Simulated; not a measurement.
# C2HBCl: results and run times by method

C2HBCl has 5 atoms, and is taken here as neutral and with spin multiplicity 2. A run at the CCSD(T)/def2-TZVPP level (149 basis functions) needed 32 s, on 2 threads of an Arm Neoverse V1.

Neighbour distances: B–Cl 1.71 Å, C–C 1.32 Å, B–C 1.48 to 1.50 Å, C–H 1.08 Å. Single points, computed with an electronic-structure code. Settings: def2-TZVPP (149 functions); unrestricted. Each one ran with 2 threads of an Arm Neoverse V1.

| Method | Energy (hartree) | Correlation energy (hartree) | Wall time | Notes |
| --- | --- | --- | --- | --- |
| PBE-D4 | −561.49800 | – | 2.5 s |  |
| r²SCAN-D4 | −561.73124 | – | 7.0 s |  |
| B3LYP-D4 | −561.84494 | – | 3.5 s |  |
| PBE0-D4 | −561.54301 | – | 3.6 s |  |
| ωB97M-V | −561.76013 | – | 11 s |  |
| CCSD(T) | −561.08718 | −0.61346 | 32 s | 8 frozen orbitals |

No ratio to PBE-D4 is drawn for the higher levels, because of different settings or searches for a lower state.

The CCSD(T) run was launched with `dft run in.yaml --threads 2 --pin off --events-out ev --progress --plain --max-ram 4352MiB`.

Each time is the wall time of a single run on a host shared with other jobs, which makes it rough. The times of the program are those of a development build of December 2026. Unless noted, its times include a search for a lower state from other starts. Results belong to these settings; their convergence is not shown here.
